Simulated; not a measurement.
# Timings for Mg2N2: PBE, CCSD(T) and more

Mg2N2 has 4 atoms, and is taken here with a charge of +1 and with spin multiplicity 2. A run at the CCSD(T)/def2-TZVPP level (126 basis functions) took 67 s, on 4 threads of an Arm Neoverse V2, building on an earlier run. Every run below took under five minutes.

Neighbour distances: Mg–Mg 2.79 Å, Mg–N 1.92 Å. Single points, computed with an electronic-structure code. Settings: unrestricted. Each one ran with 4 threads of an Arm Neoverse V2.
- PBE-D4 (def2-TZVP, 126 functions; no search from other starts; started from an earlier run): 2.0 s; energy −508.93132 hartree
- r²SCAN-D4 (def2-TZVP, 126 functions; no search from other starts; started from an earlier run): 4.6 s; energy −509.19214 hartree
- PBE0-D4 (def2-TZVP, 126 functions): 12 s; energy −508.95158 hartree
- CCSD(T) (def2-TZVPP, 126 functions; 4 frozen orbitals; no search from other starts; started from an earlier run): 67 s; energy −508.56774 hartree, correlation energy −0.75161 hartree

No ratio to PBE-D4/def2-TZVP is drawn for r²SCAN-D4/def2-TZVP, PBE0-D4/def2-TZVP or CCSD(T)/def2-TZVPP, because of different settings or a start from an earlier run. ⟨S²⟩ of the unrestricted determinant reaches 2.08, against 0.75 for a pure spin state. The T1 diagnostic reaches 0.059, so coupled cluster is less dependable here than usual.

The CCSD(T)/def2-TZVPP run was launched with `dft run in.yaml --threads 4 --pin off --events-out ev --progress --plain --max-ram 3916MiB`.

Each time is the wall time of a single run on a host shared with other jobs, which makes it rough. The program was a development build of December 2026, and later builds may differ in speed. Unless noted, its times include a search for a lower state from other starts. Results belong to these settings; their convergence is not shown here.
